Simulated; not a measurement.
# How long does CCSD(T) take for C3H12BFN2?

C3H12BFN2 (SMILES CN[BH-](F)[NH+](C)C) has 19 atoms, and is taken here as neutral and with spin multiplicity 1. A run at the CCSD(T)/def2-SVP level (158 basis functions) took 59 s, on 4 threads of an Arm Neoverse V1. Every run below took under five minutes.

Neighbour distances include: B–F 1.41 Å, C–N 1.45 to 1.47 Å, B–N 1.48 to 1.71 Å, N–H 1.02 Å. Single points, computed with an electronic-structure code. Each run used 4 threads of an Arm Neoverse V1.
- MP2 (def2-TZVPP, 385 functions; 7 frozen orbitals): 11 s; energy −355.16959 hartree, correlation energy −1.33520 hartree
- CCSD(T) (def2-SVP, 158 functions; 7 frozen orbitals): 59 s; energy −354.60314 hartree, correlation energy −1.17305 hartree

No cost ratio is given, since the runs differ in settings.

The CCSD(T)/def2-SVP run was launched with `dft run input.yaml --threads 4 --pin off --max-ram 7830MiB --events-out events.jsonl --progress --plain --runs-dir runs`.

Each time is the wall time of a single run on a host shared with other jobs, which makes it rough. The times of the program are those of a development build of December 2026. Unless noted, its times include a search for a lower state from other starts. The results hold for the settings shown, and need not be converged.
